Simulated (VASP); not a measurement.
# In at 2 levels of theory: results, times and hardware

The system is a crystal of composition In. A run at the r²SCAN level (2 atoms, 6×6×6 k mesh) needed 4.1 min in VASP, with 1 MPI rank on an Intel Xeon 6975P-C (Granite Rapids). Every run below took under five minutes.

Cell: 2 atoms, space group I4_1/amd, edges of 4.422 Å, angles of 97.4°, 97.4° and 137.8°, 27.09 Å³ per atom. Single points with forces and stress, run with VASP 6.6.1. Settings: a 6×6×6 k mesh; no spin polarisation.

| Method | Basis | Gap (eV) | Pressure (GPa) | Wall time | Hardware |
| --- | --- | --- | --- | --- | --- |
| PBEsol | PAW (In_d), 500 eV | none | −0.8 | 20 s | 1 MPI rank, AMD EPYC 7R13 (Zen 3) |
| r²SCAN | PAW (In_d), 520 eV | none | 0.4 | 4.1 min | 1 MPI rank, Intel Xeon 6975P-C (Granite Rapids) |

No cost ratio is given, since the runs differ in hardware and settings. The time of r²SCAN includes a first step with PBE, which took 46 s.

Each step of the r²SCAN run was launched with `mpirun -np 1 vasp_std > vasp.out`.

Times are wall-clock times, each measured once on a shared host, where other jobs can slow it. Results belong to these settings; their convergence is not shown here.
